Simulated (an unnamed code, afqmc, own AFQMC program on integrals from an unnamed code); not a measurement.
# The cost of calculations on GeSiH3F

GeSiH3F has 6 atoms, and is taken here as neutral and with spin multiplicity 3, which need not be its ground state.

Neighbour distances: Ge–Si 2.42 Å, Ge–F 1.76 Å, Si–H 1.49 Å. Single points, computed with the unnamed code. Settings: unrestricted.

| Method | Basis | Energy (hartree) | Correlation energy (hartree) | Wall time | Hardware | Notes |
| --- | --- | --- | --- | --- | --- | --- |
| PBE | def2-TZVP (134 functions) | −2467.59542 | – | 3.1 s | 1 thread, AMD EPYC 7R13 (Zen 3) |  |
| r²SCAN | def2-TZVP (134 functions) | −2468.08099 | – | 7.0 s | 1 thread, AMD EPYC 7R13 (Zen 3) |  |
| B3LYP | def2-TZVP (134 functions) | −2468.22768 | – | 4.5 s | 1 thread, AMD EPYC 7R13 (Zen 3) |  |
| PBE0 | def2-TZVP (134 functions) | −2467.67542 | – | 4.6 s | 1 thread, AMD EPYC 7R13 (Zen 3) |  |
| ωB97M-V | def2-TZVP (134 functions) | −2467.98406 | – | 15 s | 1 thread, AMD EPYC 7R13 (Zen 3) |  |
| B2PLYP | def2-TZVP (134 functions) | −2467.56480 | – | 6.5 s | 1 thread, AMD EPYC 7R13 (Zen 3) | 20 frozen orbitals |
| CCSD(T) | def2-TZVPP (163 functions) | −2466.02550 | −0.50202 | 6.5 s | 1 × NVIDIA H100 + 1 thread, AMD EPYC 7R13 (Zen 3) | 20 frozen orbitals |
| CCSD(T) | def2-QZVPP (306 functions) | −2466.11915 | −0.53925 | 20 s | 1 × NVIDIA H100 + 1 thread, AMD EPYC 7R13 (Zen 3) | 20 frozen orbitals |

No ratio to PBE/def2-TZVP is drawn for the higher levels, because of different hardware or settings or searches for a lower state.

The geometry is the same as above. Single point, computed with afqmc (an in-house AFQMC program). Settings: def2-TZVP (134 functions); unrestricted; 18 correlated electrons; integrals made beforehand. AFQMC/CISD (phaseless, with the CISD trial state; statistical error 0.27 millihartree) result: energy −2466.01766 hartree.

Neighbour distances at the start: Ge–Si 2.25 Å, Ge–F 1.73 Å, Si–H 1.46 to 1.52 Å. Geometry optimisation, run with the unnamed code. Settings: def2-SVP (79 functions); unrestricted. PBE0 took 17 s on one NVIDIA H100 GPU and 1 thread of an AMD EPYC 7R13 (Zen 3). Result: energy −2467.18162 hartree, dipole 2.36 D.

The AFQMC/CISD/def2-TZVP run was launched with `afqmc ham --method phaseless --trial cisd --walkers 1000 --populations 20 --least-time 60 --time-step 0.005 --steps-per-block 50 --equilibration-blocks 28 --max-blocks 4000 --target-error 0.00026 --factor-cut 1e-05 --start spin_pure --seed 3815 --release-times 0.24,0.51,0.99,1.5 --release-step 0.03 --release-every 4 --taylor-order 6`.

Each time is the wall time of a single run on a host shared with other jobs, which makes it rough. Other jobs may have used the GPU too. The unnamed code was a development build of December 2026, and later builds may differ in speed. Unless noted, its times include a search for a lower state from other starts. Results belong to these settings; their convergence is not shown here.
